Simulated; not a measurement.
# Sn35Se37 at 3 levels of theory: results, times and hardware

The system is a supercell of composition Sn35Se37 with a charge of +2 per cell. A run at the HSE06 level (72 atoms, 1×1×1 shifted k mesh) needed 2.3 min, on one NVIDIA H100 GPU and 4 threads of an AMD EPYC 7R13 (Zen 3), building on an earlier run. Every run below took under five minutes.

Cell: 72 atoms, edges of 11.812, 12.624 and 13.676 Å, angles of 90°, 28.32 Å³ per atom. Single points with forces, run with an electronic-structure code. Settings: spin-polarised; total moment held. Each run used one NVIDIA H100 GPU and 4 threads of an AMD EPYC 7R13 (Zen 3).
- PBE (plane waves to 420 eV with PAW (an earlier set); 2×2×2 shifted mesh; started from an earlier run; also populations, field gradients and analysis of states): 51 s; no gap, largest force 0.058 eV/Å, net moment 2.00 μB
- r²SCAN (plane waves to 500 eV with PAW (an earlier set); 1×1×1 shifted mesh): 7.2 s; no gap, largest force 0.333 eV/Å, net moment 2.00 μB
- HSE06 (plane waves to 420 eV with PAW (an earlier set); 1×1×1 shifted mesh; started from an earlier run; also populations, field gradients and analysis of states): 2.3 min; largest force 0.486 eV/Å

No ratio to PBE is drawn for r²SCAN or HSE06, since the runs differ in settings. At one k point in this cell, the results of HSE06 may be off.

Times are wall-clock times, each measured once on a host shared with other jobs, which makes it rough. Other jobs may have used the GPU too. The times of the program are those of a development build of December 2026. With spin, its times can include a search for a lower state. The 1×1×1 mesh is coarse, and a denser one would cost more. Results belong to these settings; their convergence is not shown here.
